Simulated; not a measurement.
How long does r²SCAN take for MnF3?

The system is a crystal of composition MnF3. A relaxation of cell and atoms at the r²SCAN level (8 atoms, 8×8×8 k mesh) finished in 9.7 min, on 4 threads of an Intel Xeon Platinum 8488C (Sapphire Rapids).

Starting cell: 8 atoms, space group C2/c, edges of 5.341, 5.341 and 5.468 Å, angles of 118.7°, 118.7° and 61.8°, 14.25 Å³ per atom. Relaxations of cell and atoms, computed with an electronic-structure code. Further output: populations. Settings: an 8×8×8 k mesh; spin-polarised.

Method      Basis        Relaxed volume (Å³/atom)  Gap (eV)  Net moment (μB)  Wall time  Hardware
PBE-D3(BJ)  PAW, 420 eV  13.87                     none      8.00             19 min     1 thread, Arm Neoverse V2
r²SCAN      PAW, 500 eV  13.51                     none      8.00             9.7 min    4 threads, Intel Xeon Platinum 8488C (Sapphire Rapids)

No ratio is drawn from the two times, since the runs differ in hardware and settings.

The r²SCAN run was launched with:
    dft run input.yaml --threads 4 --pin off --max-ram 8192MiB --backend cpu --events-out ev --progress --plain --runs-dir out

Times are wall-clock times, each measured once on a host shared with other jobs, which makes it rough. The program was a development build of December 2026, and later builds may differ in speed. With spin, its times can include a search for a lower state. Some runs may not have reached the lowest state. The results hold for the settings shown, and need not be converged.
